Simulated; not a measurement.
How long does CCSD(T) take for BSiH7O4?

BSiH7O4 (SMILES [BH3-][OH+][Si](O)(O)O) has 13 atoms, and is taken here as neutral and with spin multiplicity 1. A run at the CCSD(T)/def2-SVP level (123 basis functions) finished in 29 s, on 2 threads of an Arm Neoverse V2. Every run below took under a minute.

Neighbour distances: Si–O 1.63 to 1.72 Å, B–O 1.63 Å, O–H 0.96 to 0.98 Å, B–H 1.22 to 1.23 Å. Single points, run with an electronic-structure code. Hardware for each run: 2 threads of an Arm Neoverse V2.

Method   Basis                       Energy (hartree)  Correlation energy (hartree)  Wall time  Notes
MP2      def2-TZVPP (295 functions)  −618.71907        −1.21133                      11 s       10 frozen orbitals
CCSD(T)  def2-SVP (123 functions)    −617.98346        −1.01194                      29 s       10 frozen orbitals

No ratio is drawn from the two times, since the runs differ in settings.

Another geometry was used too. Neighbour distances: Si–O 1.61 to 1.66 Å, B–O 1.66 Å, O–H 0.95 to 0.96 Å, B–H 1.18 to 1.19 Å. Single point, computed with an electronic-structure code. Settings: def2-SVP (123 functions); no search from other starts. r²SCAN-D4 took 3.0 s on 2 threads of an Arm Neoverse V2. Result: energy −619.07977 hartree, HOMO–LUMO gap 7.07 eV.

The CCSD(T)/def2-SVP run was launched with:
    dft run input.yaml --threads 2 --pin off --max-ram 5220MiB --events-out events.jsonl --progress --plain --runs-dir runs

Times are wall-clock times, each measured once on a host shared with other jobs, which makes it rough. The times of the program are those of a development build of December 2026. Unless noted, its times include a search for a lower state from other starts. Results belong to these settings; their convergence is not shown here.
